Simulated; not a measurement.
C3H8SSi: results and run times by method

C3H8SSi (SMILES C=CSC[SiH3]) has 13 atoms, and is taken here as neutral and with spin multiplicity 1. A run at the CCSD(T)/def2-TZVPP level (289 basis functions) needed 78 s, on 4 threads of an Intel Xeon 6975P-C (Granite Rapids).

Neighbour distances include: C–S 1.74 to 1.81 Å, Si–C 1.88 Å, C–C 1.33 Å, Si–H 1.48 to 1.49 Å. Single points, run with an electronic-structure code. Each one ran with 4 threads of an Intel Xeon 6975P-C (Granite Rapids).

Method     Basis                       Energy (hartree)  Correlation energy (hartree)  HOMO–LUMO gap (eV)  Dipole (D)  Wall time  Notes
PBE-D4     def2-TZVPP (289 functions)  −806.36984        –                             3.97                1.15        2.2 s      also forces
r²SCAN-D4  def2-TZVPP (289 functions)  −806.72325        –                             4.36                1.21        3.2 s      also forces
PBE0-D4    def2-TZVPP (289 functions)  −806.44835        –                             5.97                –           2.5 s
ωB97M-V    def2-TZVPP (289 functions)  −806.73592        –                             10.01               1.16        8.0 s      also forces
ωB97X-V    def2-TZVPP (289 functions)  −806.70966        –                             10.33               –           5.5 s
B2PLYP     def2-TZVPP (289 functions)  −806.48673        –                             –                   –           5.5 s      13 frozen orbitals
MP2        def2-QZVPP (551 functions)  −805.64687        −0.86214                      –                   –           22 s       13 frozen orbitals
CCSD(T)    def2-TZVPP (289 functions)  −805.66508        −0.90612                      –                   –           78 s       13 frozen orbitals

At the same numerical settings on the same kind of machine, r²SCAN-D4/def2-TZVPP took about 1.4 times as long as PBE-D4/def2-TZVPP, and ωB97M-V/def2-TZVPP about 3.6 times. No ratio to PBE-D4/def2-TZVPP is drawn for the other higher levels, since the runs differ in settings.

The CCSD(T)/def2-TZVPP run was launched with:
    dft run in.yaml --threads 4 --pin off --events-out ev --progress --plain --max-ram 10444MiB

Each time is the wall time of a single run on a shared host, where other jobs can slow it. The times of the program are those of a development build of December 2026. Unless noted, its times include a search for a lower state from other starts. The results hold for the settings shown, and need not be converged.
